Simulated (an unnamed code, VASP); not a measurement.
How long does HSE06 take for RuBrCl?

The system is a slab of composition RuBrCl. A run at the HSE06 level (3 atoms, 6×6×1 k mesh) took 2.4 min in the unnamed code, on 4 threads of an Arm Neoverse V1.

Cell: 3 atoms, edges of 3.524, 3.524 and 30.414 Å, angles of 90°, 90° and 120°. Single points with forces, stress and bands on a path, computed with the unnamed code. Settings: no spin polarisation. Each run used 4 threads of an Arm Neoverse V1.

Method  Basis        k mesh   Gap (eV)  Largest force (eV/Å)  Wall time  Notes
PBE     PAW, 420 eV  12×12×1  0.41      0.165                 7.2 s
r²SCAN  PAW, 500 eV  12×12×1  0.63      0.005                 14 s       also fields on a grid
HF      PAW, 420 eV  6×6×1    8.76      3.513                 2.7 min
HSE06   PAW, 420 eV  6×6×1    1.70      0.594                 2.4 min
PBE0    PAW, 420 eV  6×6×1    2.46      0.685                 2.3 min

On like hardware and at like settings, PBE0 took about 0.85 times as long as HF. A ratio under one can come from fewer iterations or a quieter host.

The cell is the same as above. Single points with forces and stress, computed with VASP 6.6.1. Settings: plane waves to 520 eV with PAW (Br, Cl, Ru_pv); no spin polarisation.

Method  k mesh   Gap (eV)  Largest force (eV/Å)  Hardware                                               Notes
PBE     12×12×1  0.40      0.139                 1 MPI rank, Intel Xeon Platinum 8259CL (Cascade Lake)  also fields on a grid
r²SCAN  12×12×1  0.62      0.028                 1 MPI rank, Intel Xeon Platinum 8259CL (Cascade Lake)
HSE06   6×6×1    1.70      0.639                 1 MPI rank, Intel Xeon                                 also fields on a grid

From PBE to r²SCAN the gap goes from 0.40 to 0.62 eV.

The starting cell is the same as above. Relaxation of the atoms and part of the cell, run with the unnamed code. Settings: plane waves to 420 eV with PAW; a 6×6×1 k mesh; no spin polarisation. HSE06 took 7.6 min on 4 threads of an Arm Neoverse V1. Result: gap 1.55 eV.

Another structure of this composition, at the start: 3 atoms, edges of 3.544, 3.544 and 30.414 Å, angles of 90°, 90° and 120°. Relaxations of the atoms and part of the cell, run with the unnamed code. Settings: a 12×12×1 k mesh; no spin polarisation. Each one ran with 4 threads of an Arm Neoverse V1.

Method  Basis        Gap (eV)  Wall time
LDA     PAW, 420 eV  0.39      18 s
r²SCAN  PAW, 500 eV  0.63      39 s

No ratio is drawn from the two times, since the runs differ in settings.

The HSE06 (unnamed code, single point) run was launched with:
    dft run input.yaml --threads 4 --pin off --max-ram 5529MiB --backend cpu --events-out ev --progress --plain --runs-dir out

Times are wall-clock times, each measured once on a shared host, where other jobs can slow it. The times of the unnamed code are those of a development build of December 2026. Gaps lie between the cell's highest filled and lowest empty level on the k mesh. The results hold for the settings shown, and need not be converged.
